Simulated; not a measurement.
# Timings for Si16C17: PBE, HSE06 and more

The system is a supercell of composition Si16C17 with a charge of +1 per cell. A run at the HSE06 level (33 atoms, 1×1×1 shifted k mesh) took 34 s, on one NVIDIA H100 GPU and 2 threads of an AMD EPYC 7R13 (Zen 3), building on an earlier run.

Cell: 33 atoms, edges of 7.586 Å, angles of 109.5°, 10.18 Å³ per atom. Single points with forces, computed with an electronic-structure code. Settings: a 1×1×1 shifted k mesh; spin-polarised; total moment held. Hardware for each run: one NVIDIA H100 GPU and 2 threads of an AMD EPYC 7R13 (Zen 3).

| Method | Basis | Gap (eV) | Largest force (eV/Å) | Net moment (μB) | Wall time | Notes |
| --- | --- | --- | --- | --- | --- | --- |
| PBE | PAW, 550 eV | 0.47 | 0.012 | 1.00 | 12 s |  |
| r²SCAN | PAW, 500 eV | 0.69 | 0.176 | 1.00 | 12 s |  |
| HSE06 | PAW, 420 eV | – | 0.492 | – | 34 s | started from an earlier run; also populations, field gradients and analysis of states |

No ratio to PBE is drawn for r²SCAN or HSE06, since the runs differ in settings. At one k point in this cell, the results of HSE06 may be off.

Times are wall-clock times, each measured once on a host shared with other jobs, which makes it rough. Other jobs may have used the GPU too. The times of the program are those of a development build of December 2026. With spin, its times can include a search for a lower state. Gaps lie between the cell's highest filled and lowest empty level on the k mesh. The 1×1×1 mesh is coarse, and a denser one would cost more. Results belong to these settings; their convergence is not shown here.
